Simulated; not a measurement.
# ZnBrF at 8 levels of theory: results, times and hardware

ZnBrF has 3 atoms, and is taken here with a charge of +1 and with spin multiplicity 2. A run at the CCSD(T)/def2-TZVPP level (143 basis functions) took 43 s, on 4 threads of an Arm Neoverse V1. Every run below took under five minutes.

Neighbour distances: Zn–Br 2.21 Å, Zn–F 1.74 Å. Single points, computed with an electronic-structure code. Settings: unrestricted. Each one ran with 4 threads of an Arm Neoverse V1.

| Method | Basis | Energy (hartree) | Correlation energy (hartree) | Wall time | Notes |
| --- | --- | --- | --- | --- | --- |
| PBE-D4 | def2-TZVPP (143 functions) | −4452.37630 | – | 36 s |  |
| r²SCAN-D4 | def2-TZVPP (143 functions) | −4453.04707 | – | 67 s |  |
| B3LYP-D4 | def2-TZVPP (143 functions) | −4453.19081 | – | 29 s |  |
| PBE0-D4 | def2-TZVPP (143 functions) | −4452.47016 | – | 28 s |  |
| ωB97M-V | def2-TZVPP (143 functions) | −4452.84845 | – | 96 s |  |
| B2PLYP | def2-TZVPP (143 functions) | −4452.39800 | – | 22 s | 19 frozen orbitals |
| MP2 | def2-QZVPP (246 functions) | −4450.87493 | −1.35579 | 56 s | 19 frozen orbitals |
| CCSD(T) | def2-TZVPP (143 functions) | −4450.39057 | −0.97203 | 43 s | 19 frozen orbitals |

No ratio to PBE-D4/def2-TZVPP is drawn for the higher levels, because of different settings or searches for a lower state.

The CCSD(T)/def2-TZVPP run was launched with `dft run in.yaml --threads 4 --pin off --events-out ev --progress --plain --max-ram 10444MiB`.

Each time is the wall time of a single run on a host shared with other jobs, which makes it rough. The times of the program are those of a development build of December 2026. Unless noted, its times include a search for a lower state from other starts. Results belong to these settings; their convergence is not shown here.
